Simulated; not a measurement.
# Timings for CH6B2O2: r²SCAN, CCSD(T) and more

CH6B2O2 (SMILES BOB(C)O) has 11 atoms, and is taken here as neutral and with spin multiplicity 1. A run at the CCSD(T)/def2-SVP level (100 basis functions) needed 7.8 s, on 2 threads of an Arm Neoverse V2. Every run below took under ten seconds.

Neighbour distances include: B–O 1.36 to 1.40 Å, B–C 1.57 Å, O–H 0.98 Å, C–H 1.11 Å. Single points, computed with an electronic-structure code. Each one ran with 2 threads of an Arm Neoverse V2.
- PBE0 (def2-TZVPD, 245 functions; also forces): 7.2 s; energy −241.81742 hartree, HOMO–LUMO gap 7.61 eV, dipole 0.24 D
- MP2 (def2-TZVPP, 239 functions; 5 frozen orbitals): 4.5 s; energy −241.55777 hartree, correlation energy −0.84722 hartree
- CCSD(T) (def2-SVP, 100 functions; 5 frozen orbitals): 7.8 s; energy −241.17045 hartree, correlation energy −0.74092 hartree

No ratio to PBE0/def2-TZVPD is drawn for MP2/def2-TZVPP or CCSD(T)/def2-SVP, since the runs differ in settings.

Another geometry was used too. Neighbour distances include: B–O 1.30 to 1.36 Å, B–C 1.60 Å, O–H 0.96 Å, C–H 1.09 Å. Single point, computed with an electronic-structure code. Settings: def2-SVP (100 functions); no search from other starts. r²SCAN-D4 took 1.6 s on 2 threads of an Arm Neoverse V2. Result: energy −241.68254 hartree.

The CCSD(T)/def2-SVP run was launched with `dft run input.yaml --threads 2 --pin off --max-ram 4350MiB --events-out events.jsonl --progress --plain --runs-dir runs`.

Times are wall-clock times, each measured once on a shared host, where other jobs can slow it. The program was a development build of December 2026, and later builds may differ in speed. Unless noted, its times include a search for a lower state from other starts. Results belong to these settings; their convergence is not shown here.
